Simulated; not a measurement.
# How long does CCSD(T) take for CH4AlNS?

CH4AlNS has 8 atoms, and is taken here as neutral and with spin multiplicity 1. A run at the CCSD(T)/def2-TZVPP level (202 basis functions) needed 69 s, on 2 threads of an Arm Neoverse V2. Every run below took under five minutes.

Neighbour distances include: C–S 1.58 Å, Al–N 1.77 Å, Al–C 1.89 Å, S–H 1.39 Å. Single points, run with an electronic-structure code. Settings: def2-TZVPP (202 functions). Hardware for each run: 2 threads of an Arm Neoverse V2.

| Method | Energy (hartree) | Correlation energy (hartree) | HOMO–LUMO gap (eV) | Wall time | Notes |
| --- | --- | --- | --- | --- | --- |
| PBE-D4 | −735.46834 | – | – | 2.3 s |  |
| r²SCAN-D4 | −735.78307 | – | – | 5.0 s |  |
| B3LYP-D4 | −735.94654 | – | – | 3.0 s |  |
| PBE0-D4 | −735.52542 | – | 3.37 | 3.5 s |  |
| ωB97M-V | −735.81291 | – | – | 11 s |  |
| CCSD(T) | −734.78686 | −0.68177 | – | 69 s | 12 frozen orbitals |

On like hardware and at like settings, r²SCAN-D4 took about 2.2 times as long as PBE-D4, ωB97M-V about 4.7 times and CCSD(T) about 30 times.

The CCSD(T) run was launched with `dft run in.yaml --threads 2 --pin off --events-out ev --progress --plain --max-ram 4352MiB`.

Each time is the wall time of a single run on a host shared with other jobs, which makes it rough. The program was a development build of December 2026, and later builds may differ in speed. Unless noted, its times include a search for a lower state from other starts. The results hold for the settings shown, and need not be converged.
